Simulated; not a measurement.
# How long does r²SCAN take for Mg3Nb2Sb2As2?

The system is a crystal of composition Mg3Nb2Sb2As2. A run at the r²SCAN level (9 atoms, 12×12×12 k mesh) took 2.2 min, on 1 thread of an AMD EPYC 9R45 (Zen 5). Every run below took under ten minutes.

Cell: 9 atoms, space group R-3m, edges of 18.314 Å, angles of 11.1°, 21.80 Å³ per atom. Single points with forces and stress, computed with an electronic-structure code. Settings: a 12×12×12 k mesh; no spin polarisation. Hardware for each run: 1 thread of an AMD EPYC 9R45 (Zen 5).
- PBE (plane waves to 420 eV with PAW; also bands on a path, DOS, Bader charges, populations and fields on a grid): 5.4 min; no gap, pressure 0.0 GPa, largest force 0.002 eV/Å
- r²SCAN (plane waves to 500 eV with PAW): 2.2 min; no gap, pressure −1.0 GPa, largest force 0.153 eV/Å

No ratio is drawn from the two times, since the runs differ in settings.

The r²SCAN run was launched with `dft run input.yaml --threads 1 --pin off --max-ram 2560MiB --backend cpu --events-out ev --progress --plain --runs-dir out`.

Times are wall-clock times, each measured once on a host shared with other jobs, which makes it rough. The program was a development build of December 2026, and later builds may differ in speed. The results hold for the settings shown, and need not be converged.
